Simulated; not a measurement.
# Timings for C24H14Se6: PBE and PBE0

C24H14Se6 (SMILES c1c[se]c(-c2ccc(-c3ccc(-c4ccc(-c5ccc(-c6ccc[se]6)[se]5)[se]4)[se]3)[se]2)c1) has 44 atoms, and is taken here as neutral and with spin multiplicity 3, which need not be its ground state. A run at the PBE0-D4/def2-SVP level (598 basis functions) took 15 s, on one NVIDIA H100 GPU and 2 threads of an AMD EPYC 7R13 (Zen 3). Every run below took under a minute.

Neighbour distances: C–Se 1.86 to 1.89 Å, C–C 1.37 to 1.44 Å, C–H 1.09 Å. Single points, computed with an electronic-structure code. Settings: def2-SVP (598 functions); unrestricted; no search from other starts; density fitting. Each one ran with one NVIDIA H100 GPU and 2 threads of an AMD EPYC 7R13 (Zen 3).

| Method | Energy (hartree) | Wall time | Notes |
| --- | --- | --- | --- |
| PBE-D4 | −15326.58391 | 7.0 s | started from an earlier run |
| PBE0-D4 | −15327.07147 | 15 s |  |

No ratio is drawn from the two times, since the runs differ in settings.

The PBE0-D4 run was launched with `dft run in.yaml --threads 2 --pin off --events-out ev --progress --plain --max-ram 22528MiB --backend cuda --devices 0, --max-vram 18GiB`.

Each time is the wall time of a single run on a host shared with other jobs, which makes it rough. Other jobs may have used the GPU too. The program was a development build of December 2026, and later builds may differ in speed. Results belong to these settings; their convergence is not shown here.
